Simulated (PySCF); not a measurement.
# The cost of calculations on Si2N2H7

Si2N2H7 (SMILES N[SiH2][N-][SiH3]) has 11 atoms, and is taken here with a charge of −1 and with spin multiplicity 1. A run at the CCSD(T)/pcseg-1 level (99 basis functions) finished in 71 s in PySCF, on 1 thread of an Intel Xeon at 2.5 GHz (Skylake/Cascade Lake).

Neighbour distances: Si–N 1.66 to 1.78 Å, Si–H 1.49 to 1.50 Å, N–H 1.01 Å. Single points, computed with PySCF 2.14.0. Each one ran with 1 thread of an Intel Xeon at 2.5 GHz (Skylake/Cascade Lake).

| Method | Basis | Energy (hartree) | Correlation energy (hartree) | HOMO–LUMO gap (eV) | Wall time | Notes |
| --- | --- | --- | --- | --- | --- | --- |
| TPSS | cc-pVDZ (99 functions) | −692.83006 | – | 5.21 | 2.2 min | also forces |
| HF | def2-SVP (99 functions) | −690.62502 | – | 13.08 | 24 s | also forces |
| B3LYP | 6-31G* (82 functions) | −692.77003 | – | 6.56 | 64 s | Cartesian functions; also forces |
| PBE0 | def2-SVP (99 functions) | −692.12213 | – | 7.02 | 90 s | also forces |
| CCSD(T) | pcseg-1 (99 functions) | −691.42708 | −0.60345 | – | 71 s | 12 frozen orbitals |

With matching settings and hardware, PBE0/def2-SVP took about 3.8 times as long as HF/def2-SVP. No ratio to HF/def2-SVP is drawn for B3LYP/6-31G* or CCSD(T)/pcseg-1, since the runs differ in settings. The highest filled level lies above zero in at least one run, where the extra charge is then held only by the finite basis.

The CCSD(T)/pcseg-1 run was launched with `OMP_NUM_THREADS=1 python calc.py`.

Each time is the wall time of a single run on a shared host, where other jobs can slow it. Results belong to these settings; their convergence is not shown here.
